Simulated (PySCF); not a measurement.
How long does G₀W₀@PBE0 take for BH3SO?

The system is BH3SO in a periodic box. A run at the G₀W₀@PBE0 level (6 atoms, 1×1×1 k mesh) needed 20 s in PySCF, on 2 threads of an Arm Neoverse V2, building on an earlier run.

Cell: 6 atoms, edges of 13.000, 11.000 and 12.000 Å, angles of 90°. Single points, computed with PySCF 2.14.0. Settings: Gaussian basis pob-tzvp-rev2 (all-electron); a 1×1×1 k mesh; no spin polarisation; integrals read from an earlier run. Each one ran with 2 threads of an Arm Neoverse V2.

Method     Gap (eV)  Correlation energy (eV/atom)  Wall time  Notes
RPA@PBE    –         −2.471                        18 s       7 frozen bands; time includes a second solve with a finite-size correction
G₀W₀@PBE0  12.57     –                             20 s       7 frozen bands

No ratio is drawn from the two times, because of a start from an earlier run. The 12.57 eV of G₀W₀@PBE0 is a quasiparticle gap; its starting point has 8.57 eV.

The G₀W₀@PBE0 run was launched with:
    OMP_NUM_THREADS=2 python -u run.py > log

Each time is the wall time of a single run on a shared host, where other jobs can slow it. Gaps lie between the cell's highest filled and lowest empty level on the k mesh. The results hold for the settings shown, and need not be converged.
